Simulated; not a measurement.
# What PBE and r²SCAN cost for MgAu4Se4O12Cl4

The system is a periodic cell of composition MgAu4Se4O12Cl4. A run at the r²SCAN level (25 atoms, 7×4×3 k mesh) finished in 10 min, on 2 threads of an Arm Neoverse V2.

Cell: 25 atoms, space group P1, edges of 4.852, 10.084 and 11.145 Å, angles of 84.4°, 90° and 87.1°, 21.68 Å³ per atom. Single points with forces, stress, populations and field gradients, run with an electronic-structure code. Settings: a 7×4×3 k mesh; no spin polarisation. Each one ran with 2 threads of an Arm Neoverse V2.
- PBE (plane waves to 420 eV with PAW): 6.4 min; gap 0.87 eV, pressure −0.6 GPa, largest force 0.316 eV/Å
- r²SCAN (plane waves to 500 eV with PAW): 10 min; gap 1.01 eV, pressure −3.6 GPa, largest force 1.241 eV/Å

No ratio is drawn from the two times, since the runs differ in settings.

The r²SCAN run was launched with `dft run input.yaml --threads 2 --pin off --max-ram 5120MiB --backend cpu --events-out ev --progress --plain --runs-dir out`.

Times are wall-clock times, each measured once on a host shared with other jobs, which makes it rough. The program was a development build of December 2026, and later builds may differ in speed. Gaps are read on the k mesh, which can miss the band edges. Results belong to these settings; their convergence is not shown here.
